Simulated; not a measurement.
# CH3LiOS at 6 levels of theory: results, times and hardware

CH3LiOS has 7 atoms, and is taken here as neutral and with spin multiplicity 1. A run at the CCSD(T)/def2-TZVPP level (165 basis functions) needed 36 s, on 2 threads of an Arm Neoverse V1. Every run below took under a minute.

Neighbour distances include: C–S 1.81 Å, Li–S 2.25 Å, C–O 1.51 Å, Li–O 1.76 Å. Single points, computed with an electronic-structure code. Settings: def2-TZVPP (165 functions). Each run used 2 threads of an Arm Neoverse V1.
- PBE-D4: 1.9 s; energy −520.55279 hartree
- r²SCAN-D4: 4.5 s; energy −520.77950 hartree
- B3LYP-D4: 2.8 s; energy −520.90713 hartree
- PBE0-D4: 2.8 s; energy −520.58823 hartree, HOMO–LUMO gap 3.48 eV
- ωB97M-V: 9.5 s; energy −520.79970 hartree
- CCSD(T) (7 frozen orbitals): 36 s; energy −520.16580 hartree, correlation energy −0.69690 hartree

With matching settings and hardware, r²SCAN-D4 took about 2.3 times as long as PBE-D4, ωB97M-V about 4.9 times and CCSD(T) about 18 times.

The CCSD(T) run was launched with `dft run in.yaml --threads 2 --pin off --events-out ev --progress --plain --max-ram 4352MiB`.

Each time is the wall time of a single run on a shared host, where other jobs can slow it. The program was a development build of December 2026, and later builds may differ in speed. Unless noted, its times include a search for a lower state from other starts. The results hold for the settings shown, and need not be converged.
